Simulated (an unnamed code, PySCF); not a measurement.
# The cost of calculations on C3H11NO2Si

C3H11NO2Si (SMILES CC(C)[Si](N)(O)O) has 18 atoms, and is taken here as neutral and with spin multiplicity 1. A run at the CCSD(T)/def2-SVP level (157 basis functions) took 55 s in the unnamed code, on 4 threads of an Arm Neoverse V1.

Neighbour distances include: Si–O 1.68 to 1.69 Å, Si–N 1.74 Å, Si–C 1.89 Å, C–C 1.54 Å. Single points, computed with the unnamed code. Each one ran with 4 threads of an Arm Neoverse V1.

| Method | Basis | Energy (hartree) | Correlation energy (hartree) | Wall time | Notes |
| --- | --- | --- | --- | --- | --- |
| MP2 | def2-TZVPP (382 functions) | −614.77195 | −1.35191 | 22 s | 11 frozen orbitals |
| CCSD(T) | def2-SVP (157 functions) | −614.09254 | −1.17433 | 55 s | 11 frozen orbitals |

No cost ratio is given, since the runs differ in settings.

Another geometry was used too. Neighbour distances include: Si–O 1.63 to 1.64 Å, Si–N 1.73 Å, Si–C 1.91 Å, C–C 1.53 Å. TDDFT calculation with polarisability and fields on a grid, computed with PySCF 2.14.0 (with in-house routines). Settings: def2-SVPD (238 functions); density fitting; PBE0 (6 singlets and 2 triplets). Result: lowest singlet excitation 6.68 eV, HOMO–LUMO gap 7.82 eV.

Neighbour distances include: Si–O 1.63 to 1.64 Å, Si–N 1.73 Å, Si–C 1.91 Å, C–C 1.53 Å. Single point, run with the unnamed code. Settings: def2-SVP (157 functions); no search from other starts. r²SCAN-D4 took 2.5 s on 4 threads of an Arm Neoverse V1. Result: energy −615.22827 hartree.

The CCSD(T)/def2-SVP run was launched with `dft run input.yaml --threads 4 --pin off --max-ram 7830MiB --events-out events.jsonl --progress --plain --runs-dir runs`.

Times are wall-clock times, each measured once on a shared host, where other jobs can slow it. The unnamed code was a development build of December 2026, and later builds may differ in speed. Unless noted, its times include a search for a lower state from other starts. Results belong to these settings; their convergence is not shown here.
